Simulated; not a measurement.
# Ta6AlN8 at 3 levels of theory: results, times and hardware

The system is a supercell of composition Ta6AlN8. A run at the r²SCAN level (15 atoms, 4×4×4 k mesh) finished in 17 s, on 4 threads of an Intel Xeon Platinum 8259CL (Cascade Lake).

Cell: 15 atoms, edges of 6.245 Å, angles of 60°, 11.48 Å³ per atom. Single points with forces, run with an electronic-structure code. Settings: a 4×4×4 k mesh; no spin polarisation. Each run used 4 threads of an Intel Xeon Platinum 8259CL (Cascade Lake).
- LDA (plane waves to 420 eV with PAW (an earlier set)): 7.6 s; no gap, largest force 0.437 eV/Å
- PBEsol (plane waves to 420 eV with PAW (an earlier set)): 6.8 s; no gap, largest force 0.207 eV/Å
- r²SCAN (plane waves to 500 eV with PAW (an earlier set)): 17 s; no gap, largest force 0.380 eV/Å

No ratio to LDA is drawn for r²SCAN, since the runs differ in settings.

The r²SCAN run was launched with `dft run input.yaml --threads 4 --pin off --max-ram 9420MiB --backend cpu --events-out ev --progress --plain --runs-dir out`.

Times are wall-clock times, each measured once on a host shared with other jobs, which makes it rough. The times of the program are those of a development build of December 2026. Results belong to these settings; their convergence is not shown here.
